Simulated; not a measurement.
# Timings for C2H12N2Si2: HF and r²SCAN

C2H12N2Si2 (SMILES CCN[SiH](N)[SiH3]) has 18 atoms, and is taken here as neutral and with spin multiplicity 1. A run at the r²SCAN-D4/def2-SVP level (152 basis functions) finished in 1.9 s, on 4 threads of an Arm Neoverse V2. Every run below took under ten seconds.

Neighbour distances include: Si–Si 2.31 Å, Si–N 1.72 to 1.73 Å, C–N 1.44 Å, C–C 1.53 Å. Single points, computed with an electronic-structure code. Each run used 4 threads of an Arm Neoverse V2.
- r²SCAN-D4 (def2-SVP, 152 functions; no search from other starts): 1.9 s; energy −771.46518 hartree
- HF (STO-3G, 50 functions): 0.20 s; energy −760.53044 hartree

No ratio is drawn from the two times, since the runs differ in settings.

The r²SCAN-D4/def2-SVP run was launched with `dft run input.yaml --threads 4 --pin off --max-ram 7830MiB --events-out events.jsonl --progress --plain --runs-dir runs`.

Times are wall-clock times, each measured once on a shared host, where other jobs can slow it. The times of the program are those of a development build of December 2026. Unless noted, its times include a search for a lower state from other starts. The results hold for the settings shown, and need not be converged.
